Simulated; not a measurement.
# The cost of calculations on Si21H32O

Si21H32O has 54 atoms, and is taken here as neutral and with spin multiplicity 3, which need not be its ground state. A run at the B2PLYP/def2-SVP level (552 basis functions) finished in 15 s, on one NVIDIA H100 GPU and 2 threads of an AMD EPYC 7R13 (Zen 3), building on an earlier run. Every run below took under a minute.

Neighbour distances: Si–Si 2.35 to 2.37 Å, Si–O 1.71 Å, Si–H 1.50 to 1.52 Å. Single points, run with an electronic-structure code. Settings: unrestricted; no search from other starts. Each one ran with one NVIDIA H100 GPU and 2 threads of an AMD EPYC 7R13 (Zen 3).

| Method | Basis | Energy (hartree) | Wall time | Notes |
| --- | --- | --- | --- | --- |
| PBE-D4 | def2-SVP (552 functions) | −6168.86355 | 12 s | density fitting; started from an earlier run |
| r²SCAN-D4 | def2-SVP (552 functions) | −6171.47911 | 19 s | density fitting; started from an earlier run |
| HF | STO-3G (226 functions) | −6090.45318 | 11 s |  |
| PBE0-D4 | def2-SVP (552 functions) | −6169.48857 | 14 s | density fitting; started from an earlier run |
| r²SCANh-D4 | def2-SVP (552 functions) | −6171.44628 | 18 s | density fitting; started from an earlier run |
| ωB97M-V | def2-SVP (552 functions) | −6171.44959 | 25 s | density fitting; started from an earlier run |
| B2PLYP | def2-SVP (552 functions) | −6169.13428 | 15 s | 106 frozen orbitals; density fitting; started from an earlier run |

No ratio to PBE-D4/def2-SVP is drawn for the higher levels, because of a start from an earlier run.

The B2PLYP/def2-SVP run was launched with `dft run in.yaml --threads 2 --pin off --events-out ev --progress --plain --max-ram 32768MiB --backend cuda --devices 0, --max-vram 18GiB`.

Each time is the wall time of a single run on a host shared with other jobs, which makes it rough. Other jobs may have used the GPU too. The times of the program are those of a development build of December 2026. The results hold for the settings shown, and need not be converged.
